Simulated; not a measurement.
# How long does CCSD(T) take for C4HF4NO?

C4HF4NO (SMILES Fc1coc(C(F)(F)F)n1) has 11 atoms, and is taken here as neutral and with spin multiplicity 1. A run at the CCSD(T)/def2-SVP level (145 basis functions) needed 2.8 min, on 2 threads of an Intel Xeon at 2.5 GHz (Skylake/Cascade Lake).

Neighbour distances include: C–F 1.32 to 1.35 Å, C–O 1.36 to 1.37 Å, C–N 1.31 to 1.37 Å, C–C 1.38 to 1.51 Å. Single points, computed with an electronic-structure code. Each run used 2 threads of an Intel Xeon at 2.5 GHz (Skylake/Cascade Lake).

| Method | Basis | Energy (hartree) | Correlation energy (hartree) | Wall time | Notes |
| --- | --- | --- | --- | --- | --- |
| MP2 | def2-TZVPP (324 functions) | −681.39716 | −2.02936 | 44 s | 10 frozen orbitals |
| CCSD(T) | def2-SVP (145 functions) | −680.19382 | −1.65221 | 2.8 min | 10 frozen orbitals |

No ratio is drawn from the two times, since the runs differ in settings.

Another geometry was used too. Neighbour distances include: C–F 1.31 to 1.34 Å, C–O 1.34 Å, C–N 1.30 to 1.35 Å, C–C 1.37 to 1.50 Å. Single point, computed with an electronic-structure code. Settings: def2-SVP (145 functions); no search from other starts. r²SCAN-D4 took 6.3 s on 2 threads of an Intel Xeon at 2.5 GHz (Skylake/Cascade Lake). Result: energy −681.52018 hartree, HOMO–LUMO gap 4.83 eV.

The CCSD(T)/def2-SVP run was launched with `dft run input.yaml --threads 2 --pin off --max-ram 5220MiB --events-out events.jsonl --progress --plain --runs-dir runs`.

Times are wall-clock times, each measured once on a host shared with other jobs, which makes it rough. The times of the program are those of a development build of December 2026. Unless noted, its times include a search for a lower state from other starts. The results hold for the settings shown, and need not be converged.
